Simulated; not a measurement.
# Timings for In5Sn2: PBE and PBE0

In5Sn2 has 7 atoms, and is taken here with a charge of +1 and with spin multiplicity 1. A run at the PBE0-D4/def2-TZVP level (350 basis functions) took 26 s, on 4 threads of an Arm Neoverse V2, building on an earlier run. Every run below took under a minute.

Neighbour distances: Sn–Sn 3.02 Å, In–Sn 2.84 to 3.34 Å, In–In 2.90 to 3.41 Å. Single points, computed with an electronic-structure code. Settings: def2-TZVP (350 functions); no search from other starts; core potential; started from an earlier run. Each one ran with 4 threads of an Arm Neoverse V2.
- PBE-D4: 9.5 s; energy −1379.39457 hartree, HOMO–LUMO gap 1.14 eV
- PBE0-D4: 26 s; energy −1379.36620 hartree, HOMO–LUMO gap 2.21 eV

No ratio is drawn from the two times, because of a start from an earlier run.

The PBE0-D4 run was launched with `dft run in.yaml --threads 4 --pin off --events-out ev --progress --plain --max-ram 6963MiB`.

Times are wall-clock times, each measured once on a shared host, where other jobs can slow it. The program was a development build of December 2026, and later builds may differ in speed. Results belong to these settings; their convergence is not shown here.
